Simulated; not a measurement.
# How long does r²SCAN take for Cu2HgSnSe4?

The system is a crystal of composition Cu2HgSnSe4. A run at the r²SCAN level (8 atoms, 6×6×6 k mesh) finished in 73 s, on 2 threads of an Arm Neoverse V1. Every run below took under five minutes.

Cell: 8 atoms, space group I-4, edges of 7.149 Å, angles of 132°, 132° and 70.2°, 24.70 Å³ per atom. Single points with forces and stress, computed with an electronic-structure code. Settings: a 6×6×6 k mesh; no spin polarisation. Each run used 2 threads of an Arm Neoverse V1.

| Method | Basis | Gap (eV) | Pressure (GPa) | Largest force (eV/Å) | Wall time | Notes |
| --- | --- | --- | --- | --- | --- | --- |
| PBE | PAW, 420 eV | none | 2.0 | 0.151 | 45 s | also bands on a path |
| r²SCAN | PAW, 500 eV | none | 0.0 | 0.005 | 73 s |  |

No ratio is drawn from the two times, since the runs differ in settings.

The r²SCAN run was launched with `dft run input.yaml --threads 2 --pin off --max-ram 3686MiB --backend cpu --events-out ev --progress --plain --runs-dir out`.

Times are wall-clock times, each measured once on a shared host, where other jobs can slow it. The times of the program are those of a development build of December 2026. The results hold for the settings shown, and need not be converged.
